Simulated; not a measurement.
# How long does ωB97X take for TlF?

TlF has 2 atoms, and is taken here with a charge of +1 and with spin multiplicity 2. A run at the ωB97X/def2-SVP level (40 basis functions) needed 3.9 s, on 1 thread of an Intel Xeon Platinum 8259CL (Cascade Lake). Every run below took under ten seconds.

Neighbour distances: Tl–F 2.08 Å. Single points, run with an electronic-structure code. Settings: def2-SVP (40 functions); unrestricted; core potential. Hardware for each run: 1 thread of an Intel Xeon Platinum 8259CL (Cascade Lake).

| Method | Energy (hartree) | Wall time |
| --- | --- | --- |
| HF | −270.57976 | 1.7 s |
| ωB97X | −271.95347 | 3.9 s |

No ratio is drawn from the two times, since the runs differ in settings.

The ωB97X run was launched with `dft run in.yaml --threads 1 --pin off --max-ram 3480MiB --events-out events.jsonl --progress --plain --runs-dir runs`.

Times are wall-clock times, each measured once on a shared host, where other jobs can slow it. The times of the program are those of a development build of December 2026. Unless noted, its times include a search for a lower state from other starts. The results hold for the settings shown, and need not be converged.
